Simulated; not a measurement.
# Ga48N47H at 3 levels of theory: results, times and hardware

The system is a supercell of composition Ga48N47H. A run at the HSE06 level (96 atoms, 1×1×1 shifted k mesh) needed 26 s, on one NVIDIA H100 GPU and 4 threads of an AMD EPYC 7R13 (Zen 3), building on an earlier run. Every run below took under a minute.

Cell: 96 atoms, edges of 11.150, 11.150 and 10.487 Å, angles of 90°, 90° and 120°, 11.76 Å³ per atom. Single points with forces, run with an electronic-structure code. Settings: a 1×1×1 shifted k mesh; no spin polarisation. Each run used one NVIDIA H100 GPU and 4 threads of an AMD EPYC 7R13 (Zen 3).

| Method | Basis | Gap (eV) | Largest force (eV/Å) | Wall time | Notes |
| --- | --- | --- | --- | --- | --- |
| PBE | PAW (an earlier set), 420 eV | 1.76 | 0.029 | 2.2 s | started from an earlier run |
| r²SCAN | PAW (an earlier set), 500 eV | 2.06 | 0.183 | 3.6 s |  |
| HSE06 | PAW (an earlier set), 420 eV | 2.61 | 0.265 | 26 s | started from an earlier run; also populations and analysis of states |

No ratio to PBE is drawn for r²SCAN or HSE06, since the runs differ in settings. From PBE to HSE06 the gap goes from 1.76 to 2.61 eV.

Each time is the wall time of a single run on a shared host, where other jobs can slow it. Other jobs may have used the GPU too. The program was a development build of December 2026, and later builds may differ in speed. Gaps lie between the cell's highest filled and lowest empty level on the k mesh. Results belong to these settings; their convergence is not shown here.
